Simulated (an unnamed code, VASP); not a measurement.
# How long does r²SCAN take for RbPbP?

The system is a crystal of composition RbPbP. A relaxation of cell and atoms at the r²SCAN+rVV10 level (6 atoms, 6×6×2 k mesh) took 2.1 min in the unnamed code, on 2 threads of an Arm Neoverse V2.

Starting cell: 6 atoms, space group Pmmn, edges of 4.157, 4.206 and 12.660 Å, angles of 90°, 36.89 Å³ per atom. Relaxation of cell and atoms, computed with the unnamed code. Settings: plane waves to 500 eV with PAW; a 6×6×2 k mesh; no spin polarisation. r²SCAN+rVV10 took 2.1 min on 2 threads of an Arm Neoverse V2. Result: relaxed volume 37.83 Å³/atom, no gap.

The cell is the same as at the start above. Single point with forces and stress, run with VASP 6.6.1. Settings: plane waves to 500 eV with PAW (P, Pb_d, Rb_sv); a 6×4×2 k mesh; no spin polarisation; PBEsol. Result: no gap, pressure 0.0 GPa, largest force 0.010 eV/Å.

The r²SCAN+rVV10 run was launched with `dft run input.yaml --threads 2 --pin off --max-ram 2211MiB --backend cpu --events-out ev --progress --plain --runs-dir out`.

Each time is the wall time of a single run on a host shared with other jobs, which makes it rough. The unnamed code was a development build of December 2026, and later builds may differ in speed. Results belong to these settings; their convergence is not shown here.
